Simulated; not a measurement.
# Ge2Si7H15 at 10 levels of theory: results, times and hardware

Ge2Si7H15 has 24 atoms, and is taken here as neutral and with spin multiplicity 2. A run at the CCSD(T)/def2-TZVP level (392 basis functions) needed 6.9 min, on one NVIDIA H100 GPU and 4 threads of an AMD EPYC 7R13 (Zen 3). Every run below took under ten minutes.

Neighbour distances include: Ge–Ge 2.46 Å, Ge–Si 2.39 Å, Si–Si 2.35 Å, Ge–H 1.54 to 1.55 Å. No bond of normal length joins Ge2Si7H14 and H, which come within 1.83 Å. The geometry comes from a search for a transition state. Single points, computed with an electronic-structure code. Settings: unrestricted. Each run used one NVIDIA H100 GPU and 4 threads of an AMD EPYC 7R13 (Zen 3).

| Method | Basis | Energy (hartree) | Dipole (D) | Wall time | Notes |
| --- | --- | --- | --- | --- | --- |
| LDA | def2-TZVPP | −6175.02298 | 0.27 | 3.7 s | also forces |
| PBE-D4 | def2-TZVPP | −6187.88822 | 0.10 | 4.3 s | also forces |
| B97M-V | def2-TZVPP | −6188.25227 | 0.15 | 8.0 s | also forces |
| r²SCAN-D4 | def2-TZVPP | −6189.35226 | 0.27 | 4.8 s | also forces |
| B3LYP-D4 | def2-TZVPP | −6189.83010 | 0.21 | 4.8 s | also forces |
| PBE0-D4 | def2-TZVPP | −6188.20484 | 0.08 | 6.9 s | also forces |
| ωB97M-V | def2-TZVPP | −6189.10942 | 0.11 | 9.9 s | also forces |
| B2PLYP | def2-TZVPP | −6187.92033 | – | 7.6 s |  |
| MP2 | def2-TZVPP | −6183.41286 | – | 4.0 s |  |
| CCSD(T) | def2-TZVP (392 functions) | −6183.55111 | – | 6.9 min |  |

No ratio to PBE-D4/def2-TZVPP is drawn for the higher levels, because of different settings or searches for a lower state.

Each time is the wall time of a single run on a shared host, where other jobs can slow it. Other jobs may have used the GPU too. The program was a development build of December 2026, and later builds may differ in speed. Unless noted, its times include a search for a lower state from other starts. The results hold for the settings shown, and need not be converged.
